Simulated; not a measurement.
# C5H5Cl2F3O3Ti: results and run times by method

C5H5Cl2F3O3Ti (SMILES CC1=CC(C(F)(F)F)=[O+][Ti-]([OH])([Cl])([Cl])[O]1) has 19 atoms, and is taken here as neutral and with spin multiplicity 1. A run at the CCSD(T)/def2-TZVPP level (559 basis functions) needed 1.7 min, on one NVIDIA H100 GPU and 11 threads of an AMD EPYC 7R13 (Zen 3). Every run below took under five minutes.

Neighbour distances include: Ti–Cl 2.20 to 2.21 Å, Ti–O 1.78 to 2.09 Å, C–F 1.33 Å, C–O 1.25 to 1.27 Å. Single points, run with an electronic-structure code.

| Method | Basis | Energy (hartree) | Correlation energy (hartree) | HOMO–LUMO gap (eV) | Dipole (D) | Wall time | Hardware | Notes |
| --- | --- | --- | --- | --- | --- | --- | --- | --- |
| LDA | def2-TZVPP (559 functions) | −2479.01833 | – | 3.10 | – | 2.3 s | 1 × NVIDIA H100 + 11 threads, AMD EPYC 7R13 (Zen 3) |  |
| revPBE-D4 | def2-TZVPP (559 functions) | −2488.79805 | – | 3.19 | – | 2.2 s | 1 × NVIDIA H100 + 11 threads, AMD EPYC 7R13 (Zen 3) |  |
| B97M-V | def2-TZVPP (559 functions) | −2488.62263 | – | 3.53 | – | 3.3 s | 1 × NVIDIA H100 + 11 threads, AMD EPYC 7R13 (Zen 3) |  |
| r²SCAN-D4 | def2-TZVPP (559 functions) | −2488.82704 | – | 3.49 | 6.92 | 2.9 s | 1 × NVIDIA H100 + 11 threads, AMD EPYC 7R13 (Zen 3) | also forces |
| HF | 6-31G (162 functions) | −2482.41223 | – | – | – | 1.3 s | 11 threads, AMD EPYC 7R13 (Zen 3) | no search from other starts |
| CAM-B3LYP-D4 | def2-TZVPP (559 functions) | −2489.05955 | – | 7.47 | – | 2.8 s | 1 × NVIDIA H100 + 11 threads, AMD EPYC 7R13 (Zen 3) |  |
| HSE06-D4 | def2-TZVPP (559 functions) | −2487.92895 | – | 4.39 | – | 2.9 s | 1 × NVIDIA H100 + 11 threads, AMD EPYC 7R13 (Zen 3) |  |
| PBE0-D4 | def2-TZVPP (559 functions) | −2487.98545 | – | 5.15 | – | 2.4 s | 1 × NVIDIA H100 + 11 threads, AMD EPYC 7R13 (Zen 3) |  |
| B2PLYP | def2-TZVPP (559 functions) | −2488.33764 | – | – | – | 3.7 s | 1 × NVIDIA H100 + 11 threads, AMD EPYC 7R13 (Zen 3) | 26 frozen orbitals |
| MP2 | def2-QZVPP (1010 functions) | −2486.51637 | −3.29779 | – | – | 7.0 s | 1 × NVIDIA H100 + 11 threads, AMD EPYC 7R13 (Zen 3) | 26 frozen orbitals |
| RPA@PBE | def2-TZVPP (559 functions) | −2487.60041 | −4.69377 | – | – | 4.2 s | 1 × NVIDIA H100 + 11 threads, AMD EPYC 7R13 (Zen 3) | 26 frozen orbitals |
| CCSD(T) | def2-TZVPP (559 functions) | −2486.37117 | −3.22394 | – | – | 1.7 min | 1 × NVIDIA H100 + 11 threads, AMD EPYC 7R13 (Zen 3) | 26 frozen orbitals |

No ratio to LDA/def2-TZVPP is drawn for the higher levels, because of different settings or a GPU on a shared host.

The CCSD(T)/def2-TZVPP run was launched with `dft run in.yaml --threads 11 --pin off --events-out ev --progress --plain --max-ram 110592MiB --backend cuda --devices 0, --max-vram 75GiB`.

Times are wall-clock times, each measured once on a shared host, where other jobs can slow it. The times of the program are those of a development build of December 2026. Unless noted, its times include a search for a lower state from other starts. The results hold for the settings shown, and need not be converged.
